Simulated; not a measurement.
# The cost of calculations on TiAl2O5

The system is a crystal of composition TiAl2O5. A run at the HSE06 level (16 atoms, 4×4×2 k mesh) needed 70 s, on one NVIDIA H100 GPU and 2 threads of an AMD EPYC 7R13 (Zen 3). Every run below took under five minutes.

Cell: 16 atoms, space group Cmcm, edges of 5.006, 5.006 and 9.670 Å, angles of 90°, 90° and 138°, 10.15 Å³ per atom. Single points with forces, stress and bands on a path, run with an electronic-structure code. Settings: no spin polarisation. Each one ran with one NVIDIA H100 GPU and 2 threads of an AMD EPYC 7R13 (Zen 3).

| Method | Basis | k mesh | Gap (eV) | Pressure (GPa) | Largest force (eV/Å) | Wall time | Notes |
| --- | --- | --- | --- | --- | --- | --- | --- |
| PBE | PAW, 420 eV | 8×8×4 | 3.07 | 5.8 | 0.131 | 23 s | also fields on a grid |
| r²SCAN | PAW, 500 eV | 8×8×4 | 3.47 | 0.0 | 0.002 | 10 s | also fields on a grid |
| HSE06 | PAW, 420 eV | 4×4×2 | 4.75 | −1.5 | 0.262 | 70 s |  |
| PBE0 | PAW, 420 eV | 4×4×2 | 5.52 | −1.5 | 0.271 | 83 s | also fields on a grid |

No ratio to PBE is drawn for r²SCAN, HSE06 or PBE0, since the runs differ in settings.

Starting cell: 16 atoms, space group Cmcm, edges of 5.058, 5.058 and 9.773 Å, angles of 90°, 90° and 138.1°, 10.44 Å³ per atom. Relaxation of cell and atoms, computed with an electronic-structure code. Settings: plane waves to 500 eV with PAW; an 8×8×2 k mesh; no spin polarisation. r²SCAN took 35 s on one NVIDIA H100 GPU and 2 threads of an AMD EPYC 7R13 (Zen 3). Result: relaxed volume 10.15 Å³/atom, gap 3.47 eV.

Times are wall-clock times, each measured once on a shared host, where other jobs can slow it. Other jobs may have used the GPU too. The program was a development build of December 2026, and later builds may differ in speed. Gaps are read on the k mesh, which can miss the band edges. The results hold for the settings shown, and need not be converged.
